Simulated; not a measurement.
# What PBE and CCSDT(Q) cost for AlH3S

AlH3S has 5 atoms, and is taken here as neutral and with spin multiplicity 3, which need not be its ground state. A run at the CCSDT(Q)/cc-pVDZ level (51 basis functions) needed 48 s, on 1 thread of an Arm Neoverse V1. Every run below took under a minute.

Neighbour distances: S–H 1.38 Å, Al–H 1.59 Å. No bond of normal length joins AlH2 and HS, which come within 2.03 Å. The geometry need not be a minimum. Single points, run with an electronic-structure code. Each one ran with 1 thread of an Arm Neoverse V1.

| Method | Basis | Energy (hartree) | Correlation energy (hartree) | Dipole (D) | Wall time | Notes |
| --- | --- | --- | --- | --- | --- | --- |
| LDA | cc-pVDZ (51 functions) | −639.81337 | – | – | 4.0 s | unrestricted |
| PBE | cc-pVDZ (51 functions) | −641.97504 | – | – | 7.5 s | unrestricted |
| r²SCAN | cc-pVDZ (51 functions) | −642.23739 | – | 1.13 | 23 s | unrestricted; also forces |
| HF | cc-pVDZ (51 functions) | −641.09570 | – | – | 1.4 s | unrestricted |
| B3LYP | cc-pVDZ (51 functions) | −642.33894 | – | – | 4.1 s | unrestricted |
| PBE0 | cc-pVDZ (51 functions) | −642.03682 | – | 1.11 | 6.5 s | unrestricted; also forces |
| ωB97M-V | cc-pVDZ (51 functions) | −642.23558 | – | 0.91 | 36 s | unrestricted; also forces |
| PBE-QIDH | cc-pVDZ (51 functions) | −641.83978 | – | – | 4.2 s | 10 frozen orbitals; unrestricted |
| MP2 | 6-31G* (44 functions) | −641.19953 | −0.14378 | – | 1.3 s | 10 frozen orbitals; unrestricted; also forces |
| RPA@PBE | cc-pVDZ (51 functions) | −641.44516 | −0.36946 | – | 12 s | 10 frozen orbitals; unrestricted |
| MRCISD+Q(4,4) | cc-pVDZ (51 functions) | −641.31695 | – | – | 3.3 s | frozen core; restricted open-shell |
| CCSD | cc-pVDZ (51 functions) | −641.31269 | −0.21699 | – | 6.5 s | 10 frozen orbitals; unrestricted |
| CCSD(T) | cc-pVDZ (51 functions) | −641.31684 | −0.22114 | – | 29 s | 10 frozen orbitals; unrestricted; also forces |
| CCSDT(Q) | cc-pVDZ (51 functions) | −641.31806 | −0.22235 | – | 48 s | 10 frozen orbitals; unrestricted |

No ratio to PBE/cc-pVDZ is drawn for the higher levels, because of different settings or searches for a lower state. CCSDT(Q)/cc-pVDZ lies 1.22 millihartree below CCSD(T)/cc-pVDZ.

The CCSDT(Q)/cc-pVDZ run was launched with `dft run in.yaml --threads 1 --pin off --events-out ev --progress --plain --max-ram 2393MiB`.

Each time is the wall time of a single run on a host shared with other jobs, which makes it rough. The program was a development build of December 2026, and later builds may differ in speed. Unless noted, its times include a search for a lower state from other starts. Results belong to these settings; their convergence is not shown here.
